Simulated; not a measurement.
# B4N3H7S at 2 levels of theory: results, times and hardware

B4N3H7S (SMILES BN1BNB(S)NB1) has 15 atoms, and is taken here as neutral and with spin multiplicity 3, which need not be its ground state. A run at the PBE0/def2-SVPD level (223 basis functions) took 3.7 min, on 2 threads of an AMD EPYC (Zen 3).

Neighbour distances include: B–S 1.83 Å, B–N 1.42 to 1.45 Å, S–H 1.35 Å, N–H 1.01 Å. Single point, run with an electronic-structure code. Settings: def2-SVPD (223 functions); unrestricted. PBE0 took 3.7 min on 2 threads of an AMD EPYC (Zen 3). Result: energy −665.38265 hartree.

Another geometry was used too. Neighbour distances include: B–S 1.82 Å, B–N 1.41 to 1.44 Å, S–H 1.33 Å, N–H 1.01 Å. Single point, run with an electronic-structure code. Settings: def2-SVP (151 functions); unrestricted; no search from other starts. r²SCAN-D4 took 32 s on 2 threads of an AMD EPYC (Zen 3). Result: energy −665.65530 hartree.

The PBE0/def2-SVPD run was launched with `dft run input.yaml --threads 2 --pin off --max-ram 5220MiB --events-out events.jsonl --progress --plain --runs-dir runs`.

Times are wall-clock times, each measured once on a host shared with other jobs, which makes it rough. The times of the program are those of a development build of December 2026. Unless noted, its times include a search for a lower state from other starts. The results hold for the settings shown, and need not be converged.
